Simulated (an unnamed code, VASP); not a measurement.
# Timings for Al16CN15: PBE, HSE06 and more

The system is a supercell of composition Al16CN15 with a charge of +1 per cell. A run at the HSE06 level (32 atoms, 1×1×1 shifted k mesh) took 51 s in the unnamed code, on 8 threads of an Intel Xeon at 2.5 GHz (Skylake/Cascade Lake), building on an earlier run.

Cell: 32 atoms, edges of 6.260, 6.260 and 10.035 Å, angles of 90°, 90° and 120°, 10.64 Å³ per atom. Single points with forces, computed with the unnamed code. Settings: a 1×1×1 shifted k mesh; spin-polarised; total moment held. Hardware for each run: 8 threads of an Intel Xeon at 2.5 GHz (Skylake/Cascade Lake).

| Method | Basis | Gap (eV) | Largest force (eV/Å) | Net moment (μB) | Wall time | Notes |
| --- | --- | --- | --- | --- | --- | --- |
| LDA | PAW (an earlier set), 420 eV | 0.53 | 0.048 | 2.00 | 6.3 s |  |
| PBE | PAW (an earlier set), 550 eV | 0.68 | 0.029 | 2.00 | 7.4 s |  |
| r²SCAN | PAW (an earlier set), 500 eV | 1.05 | 0.315 | 2.00 | 11 s |  |
| HSE06 | PAW (an earlier set), 420 eV | 1.90 | 0.631 | 2.00 | 51 s | started from an earlier run; also populations, field gradients and analysis of states |

No ratio to PBE is drawn for r²SCAN or HSE06, since the runs differ in settings. The gap is 1.37 eV wider with HSE06 than with LDA. At one k point in this cell, the results of HSE06 may be off.

Cell: 32 atoms, edges of 6.260, 6.260 and 10.035 Å, angles of 90°, 90° and 120°, 10.64 Å³ per atom. Its atoms' positions may differ from those above. Single points with forces and stress, run with VASP 6.6.1. Settings: plane waves to 520 eV with PAW (Al, C, N); a 1×1×1 shifted k mesh; no spin polarisation.

| Method | Largest force (eV/Å) | Notes |
| --- | --- | --- |
| LDA | 0.264 |  |
| r²SCAN | 0.382 |  |
| HSE06 | 0.821 | PRECFOCK = Fast; symmetry off; also fields on a grid |

The HSE06 (unnamed code) run was launched with `dft run input.yaml --threads 8 --pin off --max-ram 19783MiB --backend cpu --events-out ev --progress --plain --runs-dir out`.

Each time is the wall time of a single run on a host shared with other jobs, which makes it rough. The unnamed code was a development build of December 2026, and later builds may differ in speed. With spin, its times can include a search for a lower state. Gaps lie between the cell's highest filled and lowest empty level on the k mesh. The 1×1×1 mesh is coarse, and a denser one would cost more. Results belong to these settings; their convergence is not shown here.
